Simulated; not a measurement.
Timings for C4H6F4: BLYP, CCSD(T) and more

C4H6F4 (SMILES FCC(F)CC(F)F) has 14 atoms, and is taken here as neutral and with spin multiplicity 1. A run at the CCSD(T)/def2-TZVPP level (332 basis functions) took 18 s, on one NVIDIA H100 GPU and 2 threads of an AMD EPYC 7R13 (Zen 3). Every run below took under a minute.

Neighbour distances: C–F 1.36 to 1.39 Å, C–C 1.50 to 1.51 Å, C–H 1.09 Å. Single points, computed with an electronic-structure code. Each run used one NVIDIA H100 GPU and 2 threads of an AMD EPYC 7R13 (Zen 3).

Method     Basis                       Energy (hartree)  Correlation energy (hartree)  HOMO–LUMO gap (eV)  Dipole (D)  Wall time  Notes
BLYP-D4    def2-TZVPP (332 functions)  −555.55649        –                             7.96                –           8.5 s
revPBE-D4  def2-TZVPP (332 functions)  −555.48953        –                             8.02                –           11 s
B97M-V     def2-TZVPP (332 functions)  −555.50508        –                             8.76                –           9.0 s
r²SCAN-D4  def2-TZVPP (332 functions)  −555.39256        –                             9.04                1.97        15 s       also forces
HSE06-D4   def2-TZVPP (332 functions)  −555.06261        –                             9.79                –           2.9 s
PBE0-D4    def2-TZVPP (332 functions)  −555.08818        –                             10.57               –           2.7 s
ωB97X-V    def2-TZVPP (332 functions)  −555.47443        –                             14.93               –           7.0 s
B2PLYP     def2-TZVPP (332 functions)  −555.29232        –                             –                   –           5.5 s      8 frozen orbitals
MP2        def2-QZVPP (636 functions)  −554.78279        −1.80114                      –                   –           7.5 s      8 frozen orbitals
RPA@PBE    def2-TZVPP (332 functions)  −555.43455        −2.57129                      –                   –           6.5 s      8 frozen orbitals
CCSD(T)    def2-TZVPP (332 functions)  −554.71068        −1.75308                      –                   –           18 s       8 frozen orbitals

No ratio to BLYP-D4/def2-TZVPP is drawn for the higher levels, because of different settings or a GPU on a shared host.

The CCSD(T)/def2-TZVPP run was launched with:
    dft run in.yaml --threads 2 --pin off --events-out ev --progress --plain --max-ram 32768MiB --backend cuda --devices 0, --max-vram 18GiB

Times are wall-clock times, each measured once on a shared host, where other jobs can slow it. Other jobs may have used the GPU too. The times of the program are those of a development build of December 2026. Unless noted, its times include a search for a lower state from other starts. Results belong to these settings; their convergence is not shown here.
